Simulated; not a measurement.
What PBE and PBE0 cost for C11H20GaN

C11H20GaN has 33 atoms, and is taken here with a charge of −1 and with spin multiplicity 2. A run at the PBE0-D4/def2-SVP level (300 basis functions) needed 24 s, on 4 threads of an AMD EPYC 7B13 (Zen 3). Every run below took under a minute.

Neighbour distances include: Ga–N 2.16 Å, Ga–C 2.02 Å, C–N 1.35 Å, C–C 1.40 to 1.54 Å. Single points, run with an electronic-structure code. Settings: def2-SVP (300 functions); unrestricted; no search from other starts. Each run used 4 threads of an AMD EPYC 7B13 (Zen 3).

Method   Energy (hartree)  Wall time  Notes
PBE-D4   −2409.31398       13 s       started from an earlier run
PBE0-D4  −2409.42945       24 s

No ratio is drawn from the two times, since the runs differ in settings. The highest filled level lies above zero in at least one run, where the extra charge is then held only by the finite basis.

The PBE0-D4 run was launched with:
    dft run in.yaml --threads 4 --pin off --events-out ev --progress --plain --max-ram 6963MiB

Times are wall-clock times, each measured once on a shared host, where other jobs can slow it. The program was a development build of December 2026, and later builds may differ in speed. The results hold for the settings shown, and need not be converged.
